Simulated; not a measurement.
# How long does r²SCAN take for CH7SeSi?

CH7SeSi has 10 atoms, and is taken here with a charge of +1 and with spin multiplicity 1. A run at the r²SCAN-D4/def2-SVP level (99 basis functions) needed 1.8 s, on 2 threads of an Arm Neoverse V1. Every run below took under ten seconds.

Neighbour distances include: Si–Se 2.80 Å, C–Se 1.95 Å, Se–H 1.46 to 1.54 Å, Si–H 1.47 Å. Single points, run with an electronic-structure code. Each run used 2 threads of an Arm Neoverse V1.

| Method | Basis | Energy (hartree) | Wall time | Notes |
| --- | --- | --- | --- | --- |
| r²SCAN-D4 | def2-SVP (99 functions) | −2732.48998 | 1.8 s | no search from other starts |
| HF | STO-3G (39 functions) | −2700.28731 | 0.20 s |  |

No ratio is drawn from the two times, since the runs differ in settings.

The r²SCAN-D4/def2-SVP run was launched with `dft run input.yaml --threads 2 --pin off --max-ram 4350MiB --events-out events.jsonl --progress --plain --runs-dir runs`.

Times are wall-clock times, each measured once on a shared host, where other jobs can slow it. The times of the program are those of a development build of December 2026. Unless noted, its times include a search for a lower state from other starts. Results belong to these settings; their convergence is not shown here.
